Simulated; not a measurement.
How long does CCSD(T) take for BSiH3O2?

BSiH3O2 has 7 atoms, and is taken here as neutral and with spin multiplicity 1. A run at the CCSD(T)/def2-TZVPP level (177 basis functions) needed 22 s, on 2 threads of an Intel Xeon 6975P-C (Granite Rapids). Every run below took under a minute.

Neighbour distances: Si–O 1.64 Å, B–Si 1.87 Å, O–H 0.96 Å, B–H 1.18 Å. Single points, computed with an electronic-structure code. Settings: def2-TZVPP (177 functions). Hardware for each run: 2 threads of an Intel Xeon 6975P-C (Granite Rapids).

Method     Energy (hartree)  Correlation energy (hartree)  HOMO–LUMO gap (eV)  Wall time  Notes
PBE-D4     −466.30282        –                             –                   1.7 s
r²SCAN-D4  −466.53095        –                             –                   2.8 s
B3LYP-D4   −466.68314        –                             –                   1.9 s
PBE0-D4    −466.32971        –                             2.83                2.1 s
ωB97M-V    −466.57084        –                             –                   5.5 s
CCSD(T)    −465.88044        −0.73532                      –                   22 s       8 frozen orbitals

With matching settings and hardware, r²SCAN-D4 took about 1.7 times as long as PBE-D4, ωB97M-V about 3.3 times and CCSD(T) about 13 times.

The CCSD(T) run was launched with:
    dft run in.yaml --threads 2 --pin off --events-out ev --progress --plain --max-ram 4352MiB

Each time is the wall time of a single run on a host shared with other jobs, which makes it rough. The times of the program are those of a development build of December 2026. Unless noted, its times include a search for a lower state from other starts. Results belong to these settings; their convergence is not shown here.
